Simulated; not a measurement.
# SiN3H7: results and run times by method

SiN3H7 has 11 atoms, and is taken here as neutral and with spin multiplicity 1. A geometry optimisation at the B3LYP-D4/6-31G* level (78 basis functions) needed 20 s, on 1 thread of an AMD EPYC 9R45 (Zen 5).

Neighbour distances at the start: Si–N 1.74 Å, N–H 1.01 to 1.04 Å. No bond of normal length joins SiN2H4 and NH3, which come within 2.66 Å. Geometry optimisation, computed with an electronic-structure code. Settings: 6-31G* (78 functions). B3LYP-D4 took 20 s on 1 thread of an AMD EPYC 9R45 (Zen 5). Result: energy −457.99168 hartree, dipole 2.43 D.

Neighbour distances at the start: Si–N 1.75 Å, N–H 1.02 to 1.04 Å. No bond of normal length joins SiN2H4 and NH3, which come within 2.66 Å. Geometry optimisation, computed with an electronic-structure code. Settings: 6-31G* (78 functions). PBE-D4 took 22 s on 1 thread of an Arm Neoverse V1. Result: energy −457.60658 hartree, dipole 2.77 D.

The B3LYP-D4 run was launched with `dft run input.yaml --threads 1 --pin off --max-ram 2048MiB --backend cpu --events-out ev --progress --plain --runs-dir out`.

Each time is the wall time of a single run on a shared host, where other jobs can slow it. The program was a development build of December 2026, and later builds may differ in speed. Unless noted, its times include a search for a lower state from other starts. The results hold for the settings shown, and need not be converged.
